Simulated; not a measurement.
# The cost of calculations on Ga2NH5

Ga2NH5 (SMILES [GaH2][NH][GaH2]) has 8 atoms, and is taken here as neutral and with spin multiplicity 1. A run at the CCSD(T)/def2-TZVP level (157 basis functions) took 46 s, on 2 threads of an Arm Neoverse V1. Every run below took under a minute.

Neighbour distances: Ga–N 1.84 Å, Ga–H 1.56 to 1.57 Å, N–H 1.02 Å. Single points, computed with an electronic-structure code. Each run used 2 threads of an Arm Neoverse V1.

| Method | Basis | Energy (hartree) | Correlation energy (hartree) | HOMO–LUMO gap (eV) | Dipole (D) | Wall time | Notes |
| --- | --- | --- | --- | --- | --- | --- | --- |
| PBE0 | def2-TZVPD (190 functions) | −3906.92320 | – | 6.56 | 0.63 | 7.2 s | also forces |
| CCSD(T) | def2-TZVP (157 functions) | −3904.60240 | −0.70914 | – | – | 46 s | 19 frozen orbitals |

No cost ratio is given, since the runs differ in settings.

Another geometry was used too. Neighbour distances: Ga–N 1.85 Å, Ga–H 1.55 to 1.56 Å, N–H 1.02 Å. Single point, computed with an electronic-structure code. Settings: def2-SVP (103 functions); no search from other starts. r²SCAN-D4 took 1.9 s on 2 threads of an Arm Neoverse V1. Result: energy −3906.89050 hartree.

The CCSD(T)/def2-TZVP run was launched with `dft run input.yaml --threads 2 --pin off --max-ram 4350MiB --events-out events.jsonl --progress --plain --runs-dir runs`.

Times are wall-clock times, each measured once on a shared host, where other jobs can slow it. The program was a development build of December 2026, and later builds may differ in speed. Unless noted, its times include a search for a lower state from other starts. Results belong to these settings; their convergence is not shown here.
